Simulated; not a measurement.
# The cost of calculations on CuGeNH2O

CuGeNH2O has 6 atoms, and is taken here as neutral and with spin multiplicity 1. A run at the CCSD(T)/def2-SVP level (101 basis functions) finished in 13 s, on 2 threads of an Arm Neoverse V2. Every run below took under a minute.

Neighbour distances include: Cu–Ge 2.68 Å, Ge–O 1.72 Å, Ge–N 2.10 Å, Cu–O 1.95 Å. Single points, run with an electronic-structure code. Each one ran with 2 threads of an Arm Neoverse V2.

| Method | Basis | Energy (hartree) | Correlation energy (hartree) | HOMO–LUMO gap (eV) | Dipole (D) | Wall time | Notes |
| --- | --- | --- | --- | --- | --- | --- | --- |
| PBE0 | def2-TZVPD (197 functions) | −3848.15467 | – | 4.22 | 3.50 | 6.9 s | also forces |
| MP2 | def2-TZVPP (202 functions) | −3846.42530 | −1.56406 | – | – | 5.1 s | 16 frozen orbitals |
| CCSD(T) | def2-SVP (101 functions) | −3845.17198 | −0.97135 | – | – | 13 s | 16 frozen orbitals |

No ratio to PBE0/def2-TZVPD is drawn for MP2/def2-TZVPP or CCSD(T)/def2-SVP, since the runs differ in settings.

Another geometry was used too. Neighbour distances include: Cu–Ge 2.66 Å, Ge–O 1.66 Å, Ge–N 2.19 Å, Cu–O 1.85 Å. Single point, computed with an electronic-structure code. Settings: def2-SVP (101 functions); no search from other starts. r²SCAN-D4 took 1.9 s on 2 threads of an Arm Neoverse V2. Result: energy −3848.04732 hartree.

The CCSD(T)/def2-SVP run was launched with `dft run input.yaml --threads 2 --pin off --max-ram 4350MiB --events-out events.jsonl --progress --plain --runs-dir runs`.

Each time is the wall time of a single run on a host shared with other jobs, which makes it rough. The times of the program are those of a development build of December 2026. Unless noted, its times include a search for a lower state from other starts. The results hold for the settings shown, and need not be converged.
